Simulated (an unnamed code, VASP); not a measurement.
# The cost of calculations on LiTlS2

The system is a crystal of composition LiTlS2. A relaxation of cell and atoms at the r²SCAN+rVV10 level (8 atoms, 6×4×4 k mesh) finished in 79 s in the unnamed code, on 4 threads of an Arm Neoverse V1.

Starting cell: 8 atoms, space group Pmn2_1, edges of 4.096, 8.140 and 5.591 Å, angles of 90°, 23.30 Å³ per atom. Relaxation of cell and atoms, computed with the unnamed code. Settings: plane waves to 500 eV with PAW; a 6×4×4 k mesh; no spin polarisation. r²SCAN+rVV10 took 79 s on 4 threads of an Arm Neoverse V1. Result: relaxed volume 23.36 Å³/atom, gap 0.97 eV.

The cell is the same as at the start above. Single point with forces and stress, run with VASP 6.6.1. Settings: plane waves to 750 eV with PAW (Li_sv, S, Tl_d); a 6×4×4 k mesh; no spin polarisation; PBEsol. Result: gap 0.68 eV, pressure 0.0 GPa, largest force 0.022 eV/Å.

The r²SCAN+rVV10 run was launched with `dft run input.yaml --threads 4 --pin off --max-ram 4608MiB --backend cpu --events-out ev --progress --plain --runs-dir out`.

Each time is the wall time of a single run on a host shared with other jobs, which makes it rough. The times of the unnamed code are those of a development build of December 2026. Gaps are read on the k mesh, which can miss the band edges. The results hold for the settings shown, and need not be converged.
